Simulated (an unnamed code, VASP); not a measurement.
# How long does r²SCAN take for LaNi2Al5?

The system is a periodic cell of composition LaNi2Al5. A run at the r²SCAN level (24 atoms, 4×4×4 k mesh) finished in 67 min in VASP, with 1 MPI rank on an Intel Xeon.

Cell: 24 atoms, space group Immm, edges of 7.060, 8.519 and 8.519 Å, angles of 69.5°, 65.5° and 65.5°, 17.27 Å³ per atom. Single point with forces, stress and fields on a grid, run with the unnamed code. Settings: plane waves to 420 eV with PAW; a 4×4×4 k mesh; no spin polarisation; PBE. Result: no gap, pressure 0.0 GPa, largest force 0.031 eV/Å.

Another cell: 24 atoms, space group Immm, edges of 7.009, 8.478 and 8.478 Å, angles of 69.6°, 65.6° and 65.6°, 17.00 Å³ per atom. Single point with forces, stress and fields on a grid, computed with VASP 6.6.1. Settings: plane waves to 520 eV with PAW (Al, La, Ni); a 4×4×4 k mesh; no spin polarisation. r²SCAN took 67 min with 1 MPI rank on an Intel Xeon. Result: no gap, pressure −0.2 GPa, largest force 0.039 eV/Å.

The time of r²SCAN includes a first step with PBE, which took 24 min.

Each step of the r²SCAN run was launched with `mpirun -np 1 vasp_std > vasp.out`.

Times are wall-clock times, each measured once on a shared host, where other jobs can slow it. Results belong to these settings; their convergence is not shown here.
